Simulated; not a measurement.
# The cost of calculations on C4H6BN

C4H6BN has 12 atoms, and is taken here as neutral and with spin multiplicity 1. A geometry optimisation at the PBE0-D4/6-31G* level (102 basis functions) finished in 1.8 min, on 2 threads of an Arm Neoverse V1. Every run below took under five minutes.

Neighbour distances at the start include: C–N 1.24 Å, C–C 1.20 to 1.53 Å, B–N 1.60 Å, B–C 1.55 to 1.71 Å. Geometry optimisations, computed with an electronic-structure code.
- PBE-D4 (def2-SVP, 114 functions): 34 s on 4 threads of an Arm Neoverse V2; energy −235.09563 hartree, dipole 6.06 D
- PBE0-D4 (6-31G*, 102 functions): 1.8 min on 2 threads of an Arm Neoverse V1; energy −235.28956 hartree, dipole 6.20 D

No ratio is drawn from the two times, since the runs differ in hardware and settings.

The PBE0-D4/6-31G* run was launched with `dft run input.yaml --threads 2 --pin off --max-ram 3072MiB --backend cpu --events-out ev --progress --plain --runs-dir out`.

Times are wall-clock times, each measured once on a shared host, where other jobs can slow it. The program was a development build of December 2026, and later builds may differ in speed. Unless noted, its times include a search for a lower state from other starts. The results hold for the settings shown, and need not be converged.
